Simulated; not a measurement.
# What PBE and r²SCAN cost for TiNbBi3O9

The system is a crystal of composition TiNbBi3O9. A run at the r²SCAN level (14 atoms, 8×8×8 k mesh) needed 4.8 min, on 1 thread of an Arm Neoverse V1. Every run below took under five minutes.

Cell: 14 atoms, space group I4mm, edges of 12.951 Å, angles of 162.8°, 162.8° and 24.4°, 13.52 Å³ per atom. Single points with forces, stress, populations and field gradients, run with an electronic-structure code. Settings: an 8×8×8 k mesh; no spin polarisation. Hardware for each run: 1 thread of an Arm Neoverse V1.
- PBE (plane waves to 420 eV with PAW): 2.7 min; gap 1.74 eV, pressure −0.8 GPa, largest force 0.682 eV/Å
- r²SCAN (plane waves to 500 eV with PAW): 4.8 min; gap 2.10 eV, pressure −5.4 GPa, largest force 0.920 eV/Å

No cost ratio is given, since the runs differ in settings. The forces show that the atoms are well away from equilibrium.

The r²SCAN run was launched with `dft run input.yaml --threads 1 --pin off --max-ram 2560MiB --backend cpu --events-out ev --progress --plain --runs-dir out`.

Times are wall-clock times, each measured once on a shared host, where other jobs can slow it. The times of the program are those of a development build of December 2026. Gaps are read on the k mesh, which can miss the band edges. Results belong to these settings; their convergence is not shown here.
